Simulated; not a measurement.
# MoH4S5 at 3 levels of theory: results, times and hardware

MoH4S5 has 10 atoms, and is taken here as neutral and with spin multiplicity 1. A run at the PBE0-D4/def2-TZVPD level (306 basis functions) finished in 13 s, on 4 threads of an Arm Neoverse V2.

Neighbour distances: Mo–S 2.11 to 2.41 Å, S–H 1.35 to 1.36 Å. Single points, computed with an electronic-structure code. Settings: def2-TZVPD (306 functions); no search from other starts; core potential. Each one ran with 4 threads of an Arm Neoverse V2.
- PBE-D4 (started from an earlier run): 7.0 s; energy −2061.00346 hartree, HOMO–LUMO gap 0.90 eV
- CAM-B3LYP-D4 (started from an earlier run): 19 s; energy −2061.76361 hartree, HOMO–LUMO gap 4.58 eV
- PBE0-D4: 13 s; energy −2061.08082 hartree, HOMO–LUMO gap 2.45 eV

No ratio to PBE-D4 is drawn for CAM-B3LYP-D4 or PBE0-D4, because of different settings or a start from an earlier run.

The PBE0-D4 run was launched with `dft run in.yaml --threads 4 --pin off --events-out ev --progress --plain --max-ram 4787MiB`.

Times are wall-clock times, each measured once on a shared host, where other jobs can slow it. The times of the program are those of a development build of December 2026. Results belong to these settings; their convergence is not shown here.
